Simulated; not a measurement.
# How long does CCSD(T) take for Si2Se?

Si2Se has 3 atoms, and is taken here as neutral and with spin multiplicity 1. A run at the CCSD(T)/def2-TZVPP level (132 basis functions) finished in 23 s, on 4 threads of an Arm Neoverse V2, building on an earlier run. Every run below took under a minute.

Neighbour distances: Si–Se 2.22 Å. Single points, run with an electronic-structure code. Settings: no search from other starts; started from an earlier run. Hardware for each run: 4 threads of an Arm Neoverse V2.

| Method | Basis | Energy (hartree) | Correlation energy (hartree) | HOMO–LUMO gap (eV) | Dipole (D) | Wall time | Notes |
| --- | --- | --- | --- | --- | --- | --- | --- |
| PBE-D4 | def2-TZVP (122 functions) | −2979.81512 | – | – | 0.23 | 1.3 s | also forces |
| r²SCAN-D4 | def2-TZVP (122 functions) | −2980.38370 | – | – | – | 3.0 s |  |
| CAM-B3LYP-D4 | def2-TZVP (122 functions) | −2980.56847 | – | 3.06 | – | 2.0 s |  |
| PBE0-D4 | def2-TZVP (122 functions) | −2979.92375 | – | 1.12 | – | 1.7 s |  |
| ωB97X-V | def2-TZVP (122 functions) | −2980.10154 | – | 4.76 | – | 6.0 s |  |
| CCSD(T) | def2-TZVPP (132 functions) | −2978.12379 | −0.52876 | – | – | 23 s | 19 frozen orbitals |

No ratio to PBE-D4/def2-TZVP is drawn for the higher levels, since the runs differ in settings.

The CCSD(T)/def2-TZVPP run was launched with `dft run in.yaml --threads 4 --pin off --events-out ev --progress --plain --max-ram 3916MiB`.

Each time is the wall time of a single run on a shared host, where other jobs can slow it. The times of the program are those of a development build of December 2026. The results hold for the settings shown, and need not be converged.
